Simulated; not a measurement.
# What PBE and CCSD(T) cost for TaS3

TaS3 has 4 atoms, and is taken here with a charge of −1 and with spin multiplicity 1. A run at the CCSD(T)/def2-TZVPPD level (212 basis functions) finished in 87 s, on 4 threads of an Arm Neoverse V1, building on an earlier run. Every run below took under five minutes.

Neighbour distances: Ta–S 2.24 Å. Single points, computed with an electronic-structure code. Settings: no search from other starts; core potential; started from an earlier run. Hardware for each run: 4 threads of an Arm Neoverse V1.

| Method | Basis | Energy (hartree) | Correlation energy (hartree) | HOMO–LUMO gap (eV) | Wall time | Notes |
| --- | --- | --- | --- | --- | --- | --- |
| BLYP-D4 | def2-TZVPD (181 functions) | −1251.86846 | – | 0.66 | 2.3 s |  |
| PBE-D4 | def2-TZVPD (181 functions) | −1251.40263 | – | 0.80 | 2.3 s | also forces |
| r²SCAN-D4 | def2-TZVPD (181 functions) | −1251.81766 | – | 1.17 | 4.8 s |  |
| HSE06-D4 | def2-TZVPD (181 functions) | −1251.41441 | – | 1.77 | 2.8 s |  |
| LC-ωPBE | def2-TZVPD (181 functions) | −1251.49181 | – | 6.85 | 2.7 s |  |
| PBE0-D4 | def2-TZVPD (181 functions) | −1251.43634 | – | 2.52 | 3.0 s |  |
| B2PLYP | def2-TZVPD (181 functions) | −1251.36429 | – | – | 4.6 s | 15 frozen orbitals |
| MP2 | def2-TZVPD (181 functions) | −1250.09762 | −0.89183 | – | 1.9 s | 15 frozen orbitals |
| RPA@PBE | def2-TZVPD (181 functions) | −1250.47463 | −1.33865 | – | 4.3 s | 15 frozen orbitals |
| CCSD(T) | def2-TZVPPD (212 functions) | −1250.21493 | −1.00629 | – | 87 s | 15 frozen orbitals |

No ratio to PBE-D4/def2-TZVPD is drawn for the higher levels, since the runs differ in settings.

The CCSD(T)/def2-TZVPPD run was launched with `dft run in.yaml --threads 4 --pin off --events-out ev --progress --plain --max-ram 3916MiB`.

Times are wall-clock times, each measured once on a shared host, where other jobs can slow it. The program was a development build of December 2026, and later builds may differ in speed. Results belong to these settings; their convergence is not shown here.
